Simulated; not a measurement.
CH6AlSi at 6 levels of theory: results, times and hardware

CH6AlSi has 9 atoms, and is taken here with a charge of +1 and with spin multiplicity 1. A run at the CCSD(T)/def2-TZVPP level (199 basis functions) finished in 32 s, on 2 threads of an Arm Neoverse V1. Every run below took under a minute.

Neighbour distances: Al–Si 2.50 Å, Si–H 1.53 Å, Al–H 1.58 Å, C–H 1.09 to 1.14 Å. No bond of normal length joins CH4 and AlSiH2, which come within 1.93 Å. Single points, run with an electronic-structure code. Settings: def2-TZVPP (199 functions). Each one ran with 2 threads of an Arm Neoverse V1.

Method     Energy (hartree)  Correlation energy (hartree)  HOMO–LUMO gap (eV)  Wall time  Notes
PBE-D4     −572.97719        –                             –                   2.2 s
r²SCAN-D4  −573.23064        –                             –                   4.4 s
B3LYP-D4   −573.37987        –                             –                   2.6 s
PBE0-D4    −573.03200        –                             4.10                2.8 s
ωB97M-V    −573.24463        –                             –                   9.0 s
CCSD(T)    −572.33885        −0.42947                      –                   32 s       11 frozen orbitals

At the same numerical settings on the same kind of machine, r²SCAN-D4 took about 2.0 times as long as PBE-D4, ωB97M-V about 4.1 times and CCSD(T) about 14 times.

The CCSD(T) run was launched with:
    dft run in.yaml --threads 2 --pin off --events-out ev --progress --plain --max-ram 4352MiB

Each time is the wall time of a single run on a shared host, where other jobs can slow it. The times of the program are those of a development build of December 2026. Unless noted, its times include a search for a lower state from other starts. The results hold for the settings shown, and need not be converged.
